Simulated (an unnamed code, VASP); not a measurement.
# How long does r²SCAN take for Pt2GeN2?

The system is a crystal of composition Pt2GeN2. A relaxation of cell and atoms at the r²SCAN+rVV10 level (5 atoms, 12×12×4 k mesh) took 41 min in VASP, with 1 MPI rank on an Intel Xeon.

Starting cell: 5 atoms, space group P-3m1, edges of 2.887, 2.887 and 7.928 Å, angles of 90°, 90° and 120°, 11.44 Å³ per atom. Relaxation of cell and atoms, run with VASP 6.6.1. Settings: plane waves to 660 eV with PAW (Ge_d, N, Pt); a 12×12×4 k mesh; no spin polarisation. r²SCAN+rVV10 took 41 min with 1 MPI rank on an Intel Xeon. Result: relaxed volume 11.55 Å³/atom, no gap.

The time of r²SCAN+rVV10 includes a first relaxation with PBE, which took 6.7 min.

Starting cell: 5 atoms, space group P-3m1, edges of 3.319, 3.319 and 5.686 Å, angles of 90°, 90° and 120°, 10.85 Å³ per atom. Relaxation of cell and atoms, computed with the unnamed code. Further output: fields on a grid. Settings: plane waves to 420 eV with PAW; a 9×9×4 k mesh; no spin polarisation; PBEsol. Result: relaxed volume 11.44 Å³/atom, no gap.

Each step of the r²SCAN+rVV10 run was launched with `mpirun -np 1 vasp_std > vasp.out`.

Each time is the wall time of a single run on a host shared with other jobs, which makes it rough. Results belong to these settings; their convergence is not shown here.
